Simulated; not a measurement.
# CH4LiO at 6 levels of theory: results, times and hardware

CH4LiO has 7 atoms, and is taken here with a charge of +1 and with spin multiplicity 1. A run at the CCSD(T)/def2-TZVPP level (137 basis functions) finished in 11 s, on 2 threads of an Arm Neoverse V2. Every run below took under a minute.

Neighbour distances: C–O 1.57 Å, Li–C 2.05 Å, O–H 0.97 Å, C–H 1.09 Å. Single points, run with an electronic-structure code. Settings: def2-TZVPP (137 functions). Each one ran with 2 threads of an Arm Neoverse V2.
- PBE-D4: 1.1 s; energy −122.85207 hartree
- r²SCAN-D4: 1.9 s; energy −122.94344 hartree
- B3LYP-D4: 1.3 s; energy −123.02872 hartree
- PBE0-D4: 1.2 s; energy −122.86362 hartree, HOMO–LUMO gap 6.61 eV
- ωB97M-V: 4.3 s; energy −122.95577 hartree
- CCSD(T) (2 frozen orbitals): 11 s; energy −122.78366 hartree, correlation energy −0.49530 hartree

On like hardware and at like settings, r²SCAN-D4 took about 1.8 times as long as PBE-D4, ωB97M-V about 3.9 times and CCSD(T) about 10 times.

The CCSD(T) run was launched with `dft run in.yaml --threads 2 --pin off --events-out ev --progress --plain --max-ram 4352MiB`.

Times are wall-clock times, each measured once on a host shared with other jobs, which makes it rough. The times of the program are those of a development build of December 2026. Unless noted, its times include a search for a lower state from other starts. The results hold for the settings shown, and need not be converged.
